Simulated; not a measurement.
WO3: results and run times by method

WO3 has 4 atoms, and is taken here with a charge of +1 and with spin multiplicity 2. A run at the CCSD(T)/def2-TZVPP level (149 basis functions) took 2.3 min, on 4 threads of an Arm Neoverse V2, building on an earlier run. Every run below took under five minutes.

Neighbour distances: W–O 1.72 Å. Single points, run with an electronic-structure code. Settings: unrestricted; no search from other starts; core potential; started from an earlier run. Each one ran with 4 threads of an Arm Neoverse V2.

Method     Basis                       Energy (hartree)  Correlation energy (hartree)  Wall time  Notes
PBE-D4     def2-TZVP (133 functions)   −292.39568        –                             1.6 s
r²SCAN-D4  def2-TZVP (133 functions)   −292.48859        –                             9.5 s
PBE0-D4    def2-TZVP (133 functions)   −292.28359        –                             4.6 s
CCSD(T)    def2-TZVPP (149 functions)  −291.90371        −1.15106                      2.3 min    3 frozen orbitals

No ratio to PBE-D4/def2-TZVP is drawn for r²SCAN-D4/def2-TZVP, PBE0-D4/def2-TZVP or CCSD(T)/def2-TZVPP, because of different settings or a start from an earlier run. ⟨S²⟩ of the unrestricted determinant reaches 1.84, against 0.75 for a pure spin state. The T1 diagnostic reaches 0.089, so coupled cluster is less dependable here than usual.

The CCSD(T)/def2-TZVPP run was launched with:
    dft run in.yaml --threads 4 --pin off --events-out ev --progress --plain --max-ram 3916MiB

Times are wall-clock times, each measured once on a host shared with other jobs, which makes it rough. The program was a development build of December 2026, and later builds may differ in speed. Results belong to these settings; their convergence is not shown here.
